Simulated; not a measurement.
# How long does CCSD(T) take for CdBr2?

CdBr2 has 3 atoms, and is taken here with a charge of −1 and with spin multiplicity 4, which need not be its ground state. A run at the CCSD(T)/def2-SVPD level (116 basis functions) needed 18 s, on 4 threads of an Arm Neoverse V2, building on an earlier run.

Neighbour distances: Cd–Br 2.87 Å, Br–Br 2.93 Å. Single points, run with an electronic-structure code. Settings: unrestricted; no search from other starts. Each one ran with 4 threads of an Arm Neoverse V2.

| Method | Basis | Energy (hartree) | Correlation energy (hartree) | Wall time | Notes |
| --- | --- | --- | --- | --- | --- |
| LDA | def2-TZVPD (154 functions) | −5308.67545 | – | 1.6 s | core potential; started from an earlier run |
| PBE-D4 | def2-TZVPD (154 functions) | −5315.32278 | – | 3.0 s | core potential; started from an earlier run |
| r²SCAN-D4 | def2-TZVPD (154 functions) | −5316.12042 | – | 9.0 s | core potential; started from an earlier run |
| HF | STO-3G (63 functions) | −10500.68251 | – | 0.70 s |  |
| BHLYP-D4 | def2-TZVPD (154 functions) | −5315.98411 | – | 9.5 s | core potential; started from an earlier run |
| PBE0-D4 | def2-TZVPD (154 functions) | −5315.48930 | – | 6.5 s | core potential; started from an earlier run |
| r²SCANh-D4 | def2-TZVPD (154 functions) | −5316.10436 | – | 11 s | core potential; started from an earlier run |
| PBE-QIDH | def2-TZVPD (154 functions) | −5314.74307 | – | 10 s | 18 frozen orbitals; core potential; started from an earlier run |
| MP2 | def2-TZVPD (154 functions) | −5312.75018 | −1.02893 | 4.3 s | 18 frozen orbitals; core potential; started from an earlier run |
| RPA@PBE | def2-TZVPD (154 functions) | −5313.12187 | −1.46073 | 6.0 s | 18 frozen orbitals; core potential; started from an earlier run |
| CCSD(T) | def2-SVPD (116 functions) | −5311.90321 | −0.84256 | 18 s | 18 frozen orbitals; core potential; started from an earlier run |

No ratio to PBE-D4/def2-TZVPD is drawn for the higher levels, because of different settings or a start from an earlier run. The highest filled level lies above zero in at least one run, where the extra charge is then held only by the finite basis.

The CCSD(T)/def2-SVPD run was launched with `dft run in.yaml --threads 4 --pin off --events-out ev --progress --plain --max-ram 3916MiB`.

Each time is the wall time of a single run on a shared host, where other jobs can slow it. The program was a development build of December 2026, and later builds may differ in speed. Results belong to these settings; their convergence is not shown here.
